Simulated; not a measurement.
Timings for HfH4O4: PBE, CCSD(T) and more

HfH4O4 has 9 atoms, and is taken here as neutral and with spin multiplicity 1. A run at the CCSD(T)/def2-TZVP level (188 basis functions) finished in 74 s, on 4 threads of an Arm Neoverse V2, building on an earlier run.

Neighbour distances: Hf–O 1.92 to 2.30 Å, O–O 1.48 Å, Hf–H 1.86 Å, O–H 0.96 to 0.97 Å. Single points, computed with an electronic-structure code. Settings: def2-TZVP (188 functions); no search from other starts; core potential; started from an earlier run. Each run used 4 threads of an Arm Neoverse V2.

Method     Energy (hartree)  Correlation energy (hartree)  HOMO–LUMO gap (eV)  Wall time  Notes
PBE-D4     −351.26751        –                             4.27                1.4 s
revPBE-D4  −351.52175        –                             4.34                1.4 s
r²SCAN-D4  −351.43311        –                             4.97                2.8 s
B3LYP-D4   −351.58221        –                             6.55                1.8 s
HSE06-D4   −351.20224        –                             6.35                1.9 s
PBE0-D4    −351.21715        –                             7.15                1.8 s
RPA@PBE    −351.28071        −1.88617                      –                   3.3 s      4 frozen orbitals
CCSD(T)    −350.78419        −1.30494                      –                   74 s       4 frozen orbitals

No ratio to PBE-D4 is drawn for the higher levels, because of a start from an earlier run.

The CCSD(T) run was launched with:
    dft run in.yaml --threads 4 --pin off --events-out ev --progress --plain --max-ram 3916MiB

Each time is the wall time of a single run on a shared host, where other jobs can slow it. The program was a development build of December 2026, and later builds may differ in speed. The results hold for the settings shown, and need not be converged.
